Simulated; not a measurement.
# How long does PBE0 take for Al3P3H6F6?

Al3P3H6F6 has 18 atoms, and is taken here with a charge of +1 and with spin multiplicity 2. A run at the PBE0-D4/def2-TZVP level (444 basis functions) needed 5.5 s, on one NVIDIA H100 GPU and 2 threads of an AMD EPYC 7R13 (Zen 3), building on an earlier run. Every run below took under ten seconds.

Neighbour distances: Al–P 2.37 to 2.44 Å, Al–F 1.66 to 1.85 Å, P–H 1.42 to 1.43 Å. Single points, computed with an electronic-structure code. Settings: def2-TZVP (444 functions); unrestricted; no search from other starts; density fitting; started from an earlier run. Hardware for each run: one NVIDIA H100 GPU and 2 threads of an AMD EPYC 7R13 (Zen 3).

| Method | Energy (hartree) | Wall time |
| --- | --- | --- |
| PBE-D4 | −2353.20977 | 3.9 s |
| PBE0-D4 | −2353.36517 | 5.5 s |

No cost ratio is given, because of a start from an earlier run.

The PBE0-D4 run was launched with `dft run in.yaml --threads 2 --pin off --events-out ev --progress --plain --max-ram 20480MiB --backend cuda --devices 0, --max-vram 18GiB`.

Each time is the wall time of a single run on a host shared with other jobs, which makes it rough. Other jobs may have used the GPU too. The program was a development build of December 2026, and later builds may differ in speed. The results hold for the settings shown, and need not be converged.
